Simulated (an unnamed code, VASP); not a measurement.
The cost of calculations on Ga16Bi3As13

The system is a periodic cell of composition Ga16Bi3As13. A run at the r²SCAN level (64 atoms, 1×1×1 shifted k mesh) took 5.5 s in the unnamed code, on one NVIDIA GB200 GPU and 8 threads of an Arm Neoverse V2.

Cell: 64 atoms, edges of 11.564 Å, angles of 90°, 24.16 Å³ per atom. Single point with forces, populations and analysis of states, run with the unnamed code. Settings: plane waves to 500 eV with PAW; a 1×1×1 shifted k mesh; no spin polarisation; symmetry off. r²SCAN took 5.5 s on one NVIDIA GB200 GPU and 8 threads of an Arm Neoverse V2. Result: gap 1.10 eV, largest force 0.050 eV/Å.

The cell is the same as above. Single point with forces and stress, computed with VASP 6.6.1. Settings: plane waves to 500 eV with PAW (As, Bi_d, Ga_d); a 1×1×1 shifted k mesh; no spin polarisation; symmetry off; PBEsol, with 1 MPI rank on an Intel Xeon Platinum 8488C (Sapphire Rapids). Result: gap 0.70 eV, pressure 0.1 GPa, largest force 0.030 eV/Å.

The r²SCAN run was launched with:
    dft run in.yaml --threads 8 --pin off --max-ram 118750MiB --runs-dir r --events-out ev --progress --plain --backend cuda --devices 0, --max-vram 170GiB

Each time is the wall time of a single run on a host shared with other jobs, which makes it rough. Other jobs may have used the GPU too. The times of the unnamed code are those of a development build of December 2026. Gaps are read on the k mesh, which can miss the band edges. Results belong to these settings; their convergence is not shown here.
